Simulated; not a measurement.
The cost of calculations on AlSiHOClF

AlSiHOClF (SMILES [F][AlH-]1[O][Si+]1Cl) has 6 atoms, and is taken here as neutral and with spin multiplicity 1. A run at the r²SCAN-D4/def2-SVP level (87 basis functions) took 2.5 s, on 1 thread of an Intel Xeon Platinum 8259CL (Cascade Lake).

Neighbour distances include: Si–Cl 2.02 Å, Al–Si 2.47 Å, Al–F 1.65 Å, Si–O 1.62 Å. Single points, run with an electronic-structure code. Hardware for each run: 1 thread of an Intel Xeon Platinum 8259CL (Cascade Lake).

Method     Basis                    Energy (hartree)  HOMO–LUMO gap (eV)  Wall time  Notes
r²SCAN-D4  def2-SVP (87 functions)  −1167.34893       3.85                2.5 s      no search from other starts
HF         STO-3G (38 functions)    −1151.78409       –                   0.56 s

No ratio is drawn from the two times, since the runs differ in settings.

The r²SCAN-D4/def2-SVP run was launched with:
    dft run input.yaml --threads 1 --pin off --max-ram 2610MiB --events-out events.jsonl --progress --plain --runs-dir runs

Each time is the wall time of a single run on a host shared with other jobs, which makes it rough. The program was a development build of December 2026, and later builds may differ in speed. Unless noted, its times include a search for a lower state from other starts. The results hold for the settings shown, and need not be converged.
